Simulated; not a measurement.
# What PBE and RPA@PBE cost for Cu3Br4

Cu3Br4 has 7 atoms, and is taken here with a charge of −1 and with spin multiplicity 1. A run at the RPA@PBE/def2-SVPD level (266 basis functions) finished in 25 s, on 4 threads of an Arm Neoverse V1, building on an earlier run. Every run below took under a minute.

Neighbour distances: Cu–Br 2.34 to 2.48 Å, Cu–Cu 2.47 to 2.53 Å. Single points, computed with an electronic-structure code. Settings: no search from other starts. Each run used 4 threads of an Arm Neoverse V1.
- PBE-D4 (def2-SVPD, 266 functions; started from an earlier run): 12 s; energy −15214.45565 hartree, HOMO–LUMO gap 2.76 eV
- r²SCAN-D4 (def2-SVP, 221 functions; started from an earlier run; also forces): 18 s; energy −15216.63372 hartree, HOMO–LUMO gap 3.17 eV
- HF (STO-3G, 126 functions): 37 s; energy −15039.70065 hartree, HOMO–LUMO gap 4.19 eV
- PBE0-D4 (def2-SVPD, 266 functions; started from an earlier run): 26 s; energy −15214.82188 hartree, HOMO–LUMO gap 5.05 eV
- MP2 (def2-SVPD, 266 functions; 63 frozen orbitals; started from an earlier run): 28 s; energy −15206.92187 hartree, correlation energy −1.94723 hartree
- RPA@PBE (def2-SVPD, 266 functions; 63 frozen orbitals; started from an earlier run): 25 s; energy −15207.39750 hartree, correlation energy −2.58527 hartree

No ratio to PBE-D4/def2-SVPD is drawn for the higher levels, because of different settings or a start from an earlier run. The highest filled level lies above zero in at least one run, where the extra charge is then held only by the finite basis.

The RPA@PBE/def2-SVPD run was launched with `dft run in.yaml --threads 4 --pin off --events-out ev --progress --plain --max-ram 4787MiB`.

Each time is the wall time of a single run on a shared host, where other jobs can slow it. The times of the program are those of a development build of December 2026. The results hold for the settings shown, and need not be converged.
